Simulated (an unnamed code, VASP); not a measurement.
# What HSE06 cost for Ga6Si12As6

The system is an interface cell of composition Ga6Si12As6. A run at the HSE06 level (24 atoms, 4×3×1 k mesh) took 2.8 min in the unnamed code, on 7 threads of an Arm Neoverse V2.

Cell: 24 atoms, edges of 3.842, 5.433 and 23.848 Å, angles of 90°. Single points with forces, populations and analysis of states, run with the unnamed code. Settings: a 4×3×1 k mesh; no spin polarisation. Each one ran with 7 threads of an Arm Neoverse V2.
- r²SCAN (plane waves to 500 eV with PAW): 17 s; gap 0.71 eV, largest force 0.054 eV/Å
- HSE06 (plane waves to 420 eV with PAW): 2.8 min; gap 1.07 eV, largest force 0.102 eV/Å

No cost ratio is given, since the runs differ in settings.

The cell is the same as above. Single point with forces and stress, run with VASP 6.6.1. Settings: plane waves to 400 eV with PAW (As, Ga_d, Si); a 6×4×1 k mesh; no spin polarisation; PBEsol. Result: gap 0.38 eV, largest force 0.024 eV/Å.

Times are wall-clock times, each measured once on a shared host, where other jobs can slow it. The times of the unnamed code are those of a development build of December 2026. Gaps lie between the cell's highest filled and lowest empty level on the k mesh. Results belong to these settings; their convergence is not shown here.
